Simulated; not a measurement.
# CH3AlF at 4 levels of theory: results, times and hardware

CH3AlF (SMILES [CH][AlH2-][F]) has 6 atoms, and is taken here with a charge of −1 and with spin multiplicity 3, which need not be its ground state. A run at the CCSD(T)/def2-SVPD level (91 basis functions) needed 47 s, on 1 thread of an AMD EPYC (Zen 3).

Neighbour distances: Al–F 1.75 Å, Al–C 1.97 Å, Al–H 1.64 Å, C–H 1.10 Å. Single points, computed with an electronic-structure code. Settings: unrestricted. Each one ran with 1 thread of an AMD EPYC (Zen 3).

| Method | Basis | Energy (hartree) | Correlation energy (hartree) | Wall time | Notes |
| --- | --- | --- | --- | --- | --- |
| PBE0 | def2-TZVPD (147 functions) | −381.98399 | – | 17 s | also forces |
| MP2 | def2-TZVPPD (176 functions) | −381.53184 | −0.47144 | 12 s | 7 frozen orbitals |
| CCSD(T) | def2-SVPD (91 functions) | −381.23845 | −0.42428 | 47 s | 7 frozen orbitals |

No ratio to PBE0/def2-TZVPD is drawn for MP2/def2-TZVPPD or CCSD(T)/def2-SVPD, since the runs differ in settings.

Another geometry was used too. Neighbour distances: Al–F 1.70 Å, Al–C 1.97 Å, Al–H 1.61 Å, C–H 1.10 Å. Single point, run with an electronic-structure code. Settings: def2-SVPD (91 functions); unrestricted; no search from other starts. r²SCAN-D4 took 9.0 s on 1 thread of an AMD EPYC (Zen 3). Result: energy −381.90997 hartree.

The CCSD(T)/def2-SVPD run was launched with `dft run input.yaml --threads 1 --pin off --max-ram 2610MiB --events-out events.jsonl --progress --plain --runs-dir runs`.

Each time is the wall time of a single run on a shared host, where other jobs can slow it. The times of the program are those of a development build of December 2026. Unless noted, its times include a search for a lower state from other starts. The results hold for the settings shown, and need not be converged.
